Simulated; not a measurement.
# C6O6W at 6 levels of theory: results, times and hardware

C6O6W has 13 atoms, and is taken here as neutral and with spin multiplicity 3, which need not be its ground state. A run at the MP2/def2-SVP level (200 basis functions) needed 12 s, on 4 threads of an Intel Xeon 6975P-C (Granite Rapids), building on an earlier run.

Neighbour distances: W–C 2.07 to 2.12 Å, C–O 1.15 to 1.16 Å. Single points, computed with an electronic-structure code. Settings: unrestricted; no search from other starts; core potential; started from an earlier run. Each run used 4 threads of an Intel Xeon 6975P-C (Granite Rapids).

| Method | Basis | Energy (hartree) | Correlation energy (hartree) | Wall time | Notes |
| --- | --- | --- | --- | --- | --- |
| PBE-D4 | def2-TZVP (412 functions) | −746.77218 | – | 13 s |  |
| revPBE-D4 | def2-TZVP (412 functions) | −747.37116 | – | 13 s |  |
| r²SCAN-D4 | def2-TZVP (412 functions) | −747.12973 | – | 19 s |  |
| PBE0-D4 | def2-TZVP (412 functions) | −746.65988 | – | 2.4 min |  |
| ωB97X-V | def2-TZVP (412 functions) | −747.12803 | – | 3.8 min |  |
| MP2 | def2-SVP (200 functions) | −744.41567 | −2.18883 | 12 s | 12 frozen orbitals |

No ratio to PBE-D4/def2-TZVP is drawn for the higher levels, because of different settings or a start from an earlier run.

The MP2/def2-SVP run was launched with `dft run in.yaml --threads 4 --pin off --events-out ev --progress --plain --max-ram 9574MiB`.

Times are wall-clock times, each measured once on a shared host, where other jobs can slow it. The times of the program are those of a development build of December 2026. The results hold for the settings shown, and need not be converged.
